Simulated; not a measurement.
# Pb2O4: results and run times by method

Pb2O4 has 6 atoms, and is taken here with a charge of +1 and with spin multiplicity 2. A run at the CCSD(T)/def2-SVP level (108 basis functions) finished in 82 s, on 4 threads of an Arm Neoverse V2, building on an earlier run. Every run below took under five minutes.

Neighbour distances: Pb–Pb 3.45 Å, Pb–O 2.11 to 2.54 Å, O–O 1.38 to 1.54 Å. Single points, computed with an electronic-structure code. Settings: unrestricted; no search from other starts; core potential. Hardware for each run: 4 threads of an Arm Neoverse V2.

| Method | Basis | Energy (hartree) | Correlation energy (hartree) | Wall time | Notes |
| --- | --- | --- | --- | --- | --- |
| PBE-D4 | def2-TZVP (224 functions) | −686.21778 | – | 6.0 s | started from an earlier run |
| r²SCAN-D4 | def2-TZVP (224 functions) | −686.46434 | – | 14 s | started from an earlier run |
| PBE0-D4 | def2-TZVP (224 functions) | −686.08693 | – | 11 s |  |
| CCSD(T) | def2-SVP (108 functions) | −683.41825 | −0.97772 | 82 s | 12 frozen orbitals; started from an earlier run |

No ratio to PBE-D4/def2-TZVP is drawn for r²SCAN-D4/def2-TZVP, PBE0-D4/def2-TZVP or CCSD(T)/def2-SVP, because of different settings or a start from an earlier run. The T1 diagnostic reaches 0.045, so coupled cluster is less dependable here than usual.

The CCSD(T)/def2-SVP run was launched with `dft run in.yaml --threads 4 --pin off --events-out ev --progress --plain --max-ram 4787MiB`.

Times are wall-clock times, each measured once on a host shared with other jobs, which makes it rough. The times of the program are those of a development build of December 2026. Results belong to these settings; their convergence is not shown here.
